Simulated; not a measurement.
The cost of calculations on Al3O3

Al3O3 has 6 atoms, and is taken here with a charge of +1 and with spin multiplicity 1. A run at the CCSD(T)/def2-TZVPP level (219 basis functions) needed 67 s, on 4 threads of an Arm Neoverse V1, building on an earlier run.

Neighbour distances: Al–Al 2.38 Å, Al–O 1.68 to 1.79 Å. Single points, run with an electronic-structure code. Settings: no search from other starts. Each run used 4 threads of an Arm Neoverse V1.

Method     Basis                       Energy (hartree)  Correlation energy (hartree)  HOMO–LUMO gap (eV)  Wall time  Notes
LDA        def2-TZVP (204 functions)   −948.31045        –                             –                   1.1 s      started from an earlier run
BLYP-D4    def2-TZVP (204 functions)   −953.05374        –                             –                   1.9 s      started from an earlier run
r²SCAN-D4  def2-TZVP (204 functions)   −952.84143        –                             –                   4.1 s      started from an earlier run
HF         STO-3G (42 functions)       −938.56205        –                             5.87                0.15 s
B3LYP-D4   def2-TZVP (204 functions)   −953.09399        –                             0.02                2.8 s      started from an earlier run
PBE0-D4    def2-TZVP (204 functions)   −952.43797        –                             0.09                3.9 s      started from an earlier run
MP2        def2-TZVP (204 functions)   −951.30124        −0.87820                      –                   2.2 s      18 frozen orbitals; started from an earlier run
CCSD(T)    def2-TZVPP (219 functions)  −951.34237        −0.91840                      –                   67 s       18 frozen orbitals; started from an earlier run

No ratio to LDA/def2-TZVP is drawn for the higher levels, because of different settings or a start from an earlier run.

The CCSD(T)/def2-TZVPP run was launched with:
    dft run in.yaml --threads 4 --pin off --events-out ev --progress --plain --max-ram 4787MiB

Times are wall-clock times, each measured once on a shared host, where other jobs can slow it. The program was a development build of December 2026, and later builds may differ in speed. Results belong to these settings; their convergence is not shown here.
